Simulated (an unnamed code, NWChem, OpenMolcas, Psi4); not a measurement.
# The cost of calculations on CH5AsSi

CH5AsSi has 8 atoms, and is taken here with a charge of +1 and with spin multiplicity 2. A run at the CCSD(T)/def2-SVP level (89 basis functions) took 95 s in the unnamed code, on 1 thread of an Arm Neoverse V2.

Neighbour distances include: Si–As 2.32 Å, C–As 2.05 Å, Si–C 1.84 Å, As–H 1.53 Å. Single points, run with the unnamed code. Settings: def2-SVP (89 functions); unrestricted. Hardware for each run: 1 thread of an Arm Neoverse V2.

| Method | Energy (hartree) | Correlation energy (hartree) | Wall time | Notes |
| --- | --- | --- | --- | --- |
| PBE | −2565.18399 | – | 14 s |  |
| SVWN5 | −2560.89421 | – | 6.9 s |  |
| r²SCAN | −2565.67240 | – | 41 s |  |
| HF | −2563.18018 | – | 11 s |  |
| B3LYP | −2565.78952 | – | 23 s |  |
| HSE06 | −2565.27721 | – | 26 s |  |
| ωB97M-V | −2565.54680 | – | 2.9 min |  |
| B2PLYP | −2565.16317 | – | 26 s | 15 frozen orbitals |
| MP2 | −2563.62742 | −0.44724 | 8.4 s | 15 frozen orbitals |
| RPA@PBE | −2563.89744 | −0.75726 | 30 s | 15 frozen orbitals |
| CCSD(T) | −2563.68136 | −0.50118 | 95 s | 15 frozen orbitals |

No ratio to PBE is drawn for the higher levels, because of different settings or searches for a lower state. MP2 gives 89 % of the correlation energy of CCSD(T).

The geometry is the same as above. Single points, run with Psi4 1.11. Settings: def2-SVP (89 functions); unrestricted.

| Method | Energy (hartree) | Correlation energy (hartree) | Hardware | Notes |
| --- | --- | --- | --- | --- |
| PBE | −2565.18399 | – | 1 thread, AMD EPYC 9R45 (Zen 5) | also forces |
| r²SCAN | −2565.67252 | – | 1 thread, AMD EPYC 9R45 (Zen 5) |  |
| HF | −2563.18018 | – | 1 thread, AMD EPYC 9R45 (Zen 5) |  |
| ωB97M-V | −2565.54680 | – | 1 thread, Intel Xeon Platinum 8259CL (Cascade Lake) |  |
| DSD-PBEP86 | −2564.49620 | – | 1 thread, Intel Xeon Platinum 8259CL (Cascade Lake) | 15 frozen orbitals; density fitting for correlation |
| MP2 | −2563.62742 | −0.44724 | 1 thread, AMD EPYC 9R45 (Zen 5) | 15 frozen orbitals |
| MP3 | −2563.65215 | −0.47198 | 1 thread, Intel Xeon Platinum 8259CL (Cascade Lake) | 15 frozen orbitals |
| CCSD | −2563.66517 | −0.48499 | 1 thread, AMD EPYC 9R45 (Zen 5) | 15 frozen orbitals |

MP2 gives 92 % of the correlation energy of CCSD.

The geometry is the same as above. Single points, computed with OpenMolcas 26.06. Settings: def2-SVP (89 functions). Each one ran with 1 thread of an Intel Xeon Platinum 8259CL (Cascade Lake).

| Method | Energy (hartree) | Notes |
| --- | --- | --- |
| PBE | −2565.18399 | unrestricted |
| r²SCAN | −2565.67248 | unrestricted |
| HF | −2563.18018 | unrestricted |
| B3LYP | −2565.78951 | unrestricted |
| CCSD(T) | −2563.68142 | 15 frozen orbitals; restricted open-shell |

The geometry is the same as above. Single points, run with NWChem 7.3.0. Settings: def2-SVP (89 functions); unrestricted. Each one ran with 1 thread of an Intel Xeon 6975P-C (Granite Rapids).

| Method | Energy (hartree) | Correlation energy (hartree) | Notes |
| --- | --- | --- | --- |
| SVWN5 | −2560.89421 | – |  |
| HF | −2563.18018 | – |  |
| B3LYP | −2565.78952 | – |  |
| MP2 | −2563.62742 | −0.44724 | 15 frozen orbitals |

The CCSD(T) (unnamed code) run was launched with `dft run molecule.yaml --threads 1 --pin off --max-ram 3480MiB --events-out events.jsonl --progress --plain --runs-dir runs`.

Each time is the wall time of a single run on a host shared with other jobs, which makes it rough. The unnamed code was a development build of December 2026, and later builds may differ in speed. Unless noted, its times include a search for a lower state from other starts. Results belong to these settings; their convergence is not shown here.
